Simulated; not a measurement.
# How long does r²SCAN take for C2H4BF?

C2H4BF (SMILES B[CH][CH+]F) has 8 atoms, and is taken here with a charge of +1 and with spin multiplicity 2. A run at the r²SCAN-D4/def2-SVP level (76 basis functions) took 6.0 s, on 1 thread of an AMD EPYC (Zen 3).

Neighbour distances include: C–F 1.29 Å, C–C 1.37 Å, B–C 1.49 Å, C–H 1.09 to 1.10 Å. Single points, run with an electronic-structure code. Settings: unrestricted. Each one ran with 1 thread of an AMD EPYC (Zen 3).
- r²SCAN-D4 (def2-SVP, 76 functions; no search from other starts): 6.0 s; energy −202.63405 hartree
- HF (STO-3G, 24 functions): 0.46 s; energy −199.22268 hartree

No cost ratio is given, since the runs differ in settings.

The r²SCAN-D4/def2-SVP run was launched with `dft run input.yaml --threads 1 --pin off --max-ram 2610MiB --events-out events.jsonl --progress --plain --runs-dir runs`.

Times are wall-clock times, each measured once on a shared host, where other jobs can slow it. The times of the program are those of a development build of December 2026. Unless noted, its times include a search for a lower state from other starts. Results belong to these settings; their convergence is not shown here.
